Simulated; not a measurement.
# CClF2Si at 10 levels of theory: results, times and hardware

CClF2Si has 5 atoms, and is taken here as neutral and with spin multiplicity 2. A run at the CCSD(T)/def2-SVP level (78 basis functions) took 24 s, on 1 thread of an Arm Neoverse V2.

Neighbour distances: Si–Cl 2.04 Å, Si–F 1.61 Å, Si–C 1.87 Å. Single points, computed with an electronic-structure code. Settings: def2-SVP (78 functions); unrestricted. Each run used 1 thread of an Arm Neoverse V2.

| Method | Energy (hartree) | Correlation energy (hartree) | Wall time | Notes |
| --- | --- | --- | --- | --- |
| PBE | −986.44294 | – | 23 s |  |
| SVWN5 | −982.75825 | – | 14 s |  |
| r²SCAN | −986.86731 | – | 45 s |  |
| HF | −984.76067 | – | 9.6 s |  |
| B3LYP | −987.04881 | – | 17 s |  |
| PBE0-D4 | −986.51602 | – | 18 s |  |
| ωB97M-V | −986.92422 | – | 71 s |  |
| B2PLYP | −986.56380 | – | 21 s | 13 frozen orbitals |
| MP2 | −985.40392 | −0.64325 | 13 s | 13 frozen orbitals |
| CCSD(T) | −985.45756 | −0.69689 | 24 s | 13 frozen orbitals |

No ratio to PBE is drawn for the higher levels, because of different settings or searches for a lower state. ⟨S²⟩ of the unrestricted determinant reaches 1.41, against 0.75 for a pure spin state. MP2 gives 92 % of the correlation energy of CCSD(T).

The CCSD(T) run was launched with `dft run job.yaml --threads 1 --pin off --max-ram 3480MiB --events-out events.jsonl --progress --plain --runs-dir runs`.

Each time is the wall time of a single run on a shared host, where other jobs can slow it. The program was a development build of December 2026, and later builds may differ in speed. Unless noted, its times include a search for a lower state from other starts. The results hold for the settings shown, and need not be converged.
